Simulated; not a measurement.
# C6H4BCl: results and run times by method

C6H4BCl (SMILES C#CC1=CC=CB1Cl) has 12 atoms, and is taken here as neutral and with spin multiplicity 1. A run at the CCSD(T)/def2-SVP level (136 basis functions) took 14 s, on 2 threads of an Intel Xeon 6975P-C (Granite Rapids).

Neighbour distances: B–Cl 1.74 Å, C–C 1.22 to 1.49 Å, B–C 1.57 to 1.60 Å, C–H 1.07 to 1.09 Å. Single points, run with an electronic-structure code. Each run used 2 threads of an Intel Xeon 6975P-C (Granite Rapids).

| Method | Basis | Energy (hartree) | Correlation energy (hartree) | Wall time | Notes |
| --- | --- | --- | --- | --- | --- |
| MP2 | def2-TZVPP (315 functions) | −714.95632 | −1.19234 | 9.9 s | 12 frozen orbitals |
| CCSD(T) | def2-SVP (136 functions) | −714.39276 | −1.06209 | 14 s | 12 frozen orbitals |

No ratio is drawn from the two times, since the runs differ in settings.

Another geometry was used too. Neighbour distances: B–Cl 1.68 Å, C–C 1.20 to 1.47 Å, B–C 1.57 to 1.60 Å, C–H 1.05 to 1.08 Å. Single point, computed with an electronic-structure code. Settings: def2-SVP (136 functions); no search from other starts. r²SCAN-D4 took 1.5 s on 2 threads of an Intel Xeon 6975P-C (Granite Rapids). Result: energy −715.50916 hartree, HOMO–LUMO gap 1.73 eV.

The CCSD(T)/def2-SVP run was launched with `dft run input.yaml --threads 2 --pin off --max-ram 5220MiB --events-out events.jsonl --progress --plain --runs-dir runs`.

Each time is the wall time of a single run on a host shared with other jobs, which makes it rough. The program was a development build of December 2026, and later builds may differ in speed. Unless noted, its times include a search for a lower state from other starts. Results belong to these settings; their convergence is not shown here.
